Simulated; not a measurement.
Si15C16 at 3 levels of theory: results, times and hardware

The system is a supercell of composition Si15C16 with a charge of +2 per cell. A run at the HSE06 level (31 atoms, 1×1×1 shifted k mesh) finished in 7.8 s, on one NVIDIA H100 GPU and 2 threads of an AMD EPYC 7R13 (Zen 3), building on an earlier run. Every run below took under ten seconds.

Cell: 31 atoms, edges of 7.586 Å, angles of 109.5°, 10.84 Å³ per atom. Single points with forces, computed with an electronic-structure code. Settings: a 1×1×1 shifted k mesh; no spin polarisation. Hardware for each run: one NVIDIA H100 GPU and 2 threads of an AMD EPYC 7R13 (Zen 3).

Method  Basis                         Gap (eV)  Largest force (eV/Å)  Wall time  Notes
PBE     PAW (an earlier set), 550 eV  1.28      0.011                 5.4 s
r²SCAN  PAW (an earlier set), 500 eV  1.45      0.052                 1.5 s
HSE06   PAW (an earlier set), 420 eV  –         0.207                 7.8 s      started from an earlier run; also populations and analysis of states

No ratio to PBE is drawn for r²SCAN or HSE06, since the runs differ in settings. At one k point in this cell, the results of HSE06 may be off.

Times are wall-clock times, each measured once on a host shared with other jobs, which makes it rough. Other jobs may have used the GPU too. The program was a development build of December 2026, and later builds may differ in speed. Gaps lie between the cell's highest filled and lowest empty level on the k mesh. The 1×1×1 mesh is coarse, and a denser one would cost more. Results belong to these settings; their convergence is not shown here.
